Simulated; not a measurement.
# How long does PBE0 take for C2H28Sn13?

C2H28Sn13 has 43 atoms, and is taken here with a charge of +1 and with spin multiplicity 2. A run at the PBE0-D4/def2-SVP level (506 basis functions) took 11 s, on one NVIDIA H100 GPU and 2 threads of an AMD EPYC 7R13 (Zen 3).

Neighbour distances: Sn–Sn 2.81 to 2.82 Å, Sn–C 2.19 Å, Sn–H 1.73 to 1.74 Å, C–H 1.11 Å. Single points, computed with an electronic-structure code. Settings: def2-SVP (506 functions); unrestricted; no search from other starts; density fitting; core potential. Each run used one NVIDIA H100 GPU and 2 threads of an AMD EPYC 7R13 (Zen 3).

| Method | Energy (hartree) | Wall time | Notes |
| --- | --- | --- | --- |
| BLYP-D4 | −2877.94647 | 9.0 s | started from an earlier run |
| PBE-D4 | −2878.54947 | 6.5 s | started from an earlier run |
| PBE0-D4 | −2878.71978 | 11 s |  |

No ratio to PBE-D4 is drawn for PBE0-D4, since the runs differ in settings.

The PBE0-D4 run was launched with `dft run in.yaml --threads 2 --pin off --events-out ev --progress --plain --max-ram 22528MiB --backend cuda --devices 0, --max-vram 18GiB`.

Each time is the wall time of a single run on a host shared with other jobs, which makes it rough. Other jobs may have used the GPU too. The times of the program are those of a development build of December 2026. Results belong to these settings; their convergence is not shown here.
